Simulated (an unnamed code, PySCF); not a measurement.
C5H5OPS: results and run times by method

C5H5OPS (SMILES CC(=O)c1pccs1) has 13 atoms, and is taken here as neutral and with spin multiplicity 1. A run at the CCSD(T)/def2-SVP level (145 basis functions) needed 25 s in the unnamed code, on 4 threads of an Arm Neoverse V2.

Neighbour distances include: C–S 1.71 to 1.73 Å, C–P 1.74 to 1.77 Å, C–O 1.22 Å, C–C 1.38 to 1.51 Å. Single points, computed with the unnamed code. Hardware for each run: 4 threads of an Arm Neoverse V2.

Method   Basis                       Energy (hartree)  Correlation energy (hartree)  Wall time  Notes
MP2      def2-TZVPP (340 functions)  −1006.83801       −1.35430                      11 s       16 frozen orbitals
CCSD(T)  def2-SVP (145 functions)    −1006.10759       −1.18805                      25 s       16 frozen orbitals

No ratio is drawn from the two times, since the runs differ in settings.

Another geometry was used too. Neighbour distances include: C–S 1.71 to 1.73 Å, C–P 1.73 to 1.76 Å, C–O 1.21 Å, C–C 1.35 to 1.51 Å. NMR calculation with field gradients and a triplet excitation, run with PySCF 2.14.0 (with in-house routines). Settings: pcSseg-1 (175 functions); density fitting; PBE0. Result: mean C shielding 43.1 ppm, mean H shielding 26.81 ppm, HOMO–LUMO gap 4.75 eV.

Another geometry was used too. Neighbour distances include: C–S 1.71 to 1.74 Å, C–P 1.73 to 1.76 Å, C–O 1.21 Å, C–C 1.36 to 1.51 Å. Single point, computed with the unnamed code. Settings: def2-SVP (145 functions); no search from other starts. r²SCAN-D4 took 2.0 s on 4 threads of an Arm Neoverse V2. Result: energy −1007.67537 hartree.

The CCSD(T)/def2-SVP run was launched with:
    dft run input.yaml --threads 4 --pin off --max-ram 7830MiB --events-out events.jsonl --progress --plain --runs-dir runs

Times are wall-clock times, each measured once on a shared host, where other jobs can slow it. The unnamed code was a development build of December 2026, and later builds may differ in speed. Unless noted, its times include a search for a lower state from other starts. The results hold for the settings shown, and need not be converged.
